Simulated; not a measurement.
# What PBE and MP2 cost for Ru2Al5

Ru2Al5 has 7 atoms, and is taken here with a charge of −1 and with spin multiplicity 3, which need not be its ground state. A run at the MP2/def2-TZVPD level (295 basis functions) took 14 s, on 4 threads of an AMD EPYC 9R45 (Zen 5), building on an earlier run. Every run below took under a minute.

Neighbour distances: Ru–Ru 2.71 Å, Ru–Al 2.35 to 2.49 Å. Single points, run with an electronic-structure code. Settings: unrestricted; no search from other starts. Each one ran with 4 threads of an AMD EPYC 9R45 (Zen 5).

| Method | Basis | Energy (hartree) | Correlation energy (hartree) | Wall time | Notes |
| --- | --- | --- | --- | --- | --- |
| PBE-D4 | def2-TZVPD (295 functions) | −1401.64255 | – | 6.5 s | core potential; started from an earlier run |
| B97M-V | def2-TZVPD (295 functions) | −1401.83636 | – | 27 s | core potential; started from an earlier run |
| r²SCAN-D4 | def2-TZVPD (295 functions) | −1402.14588 | – | 17 s | core potential; started from an earlier run |
| HF | STO-3G (99 functions) | −9990.20329 | – | 4.1 s |  |
| PBE0-D4 | def2-TZVPD (295 functions) | −1401.59478 | – | 17 s | core potential; started from an earlier run |
| r²SCANh-D4 | def2-TZVPD (295 functions) | −1402.07356 | – | 25 s | core potential; started from an earlier run |
| MP2 | def2-TZVPD (295 functions) | −1399.27079 | −1.42918 | 14 s | 25 frozen orbitals; core potential; started from an earlier run |

No ratio to PBE-D4/def2-TZVPD is drawn for the higher levels, because of a start from an earlier run. The highest filled level lies above zero in at least one run, where the extra charge is then held only by the finite basis. ⟨S²⟩ of the unrestricted determinant reaches 7.08, against 2.00 for a pure spin state.

The MP2/def2-TZVPD run was launched with `dft run in.yaml --threads 4 --pin off --events-out ev --progress --plain --max-ram 4787MiB`.

Each time is the wall time of a single run on a shared host, where other jobs can slow it. The times of the program are those of a development build of December 2026. The results hold for the settings shown, and need not be converged.
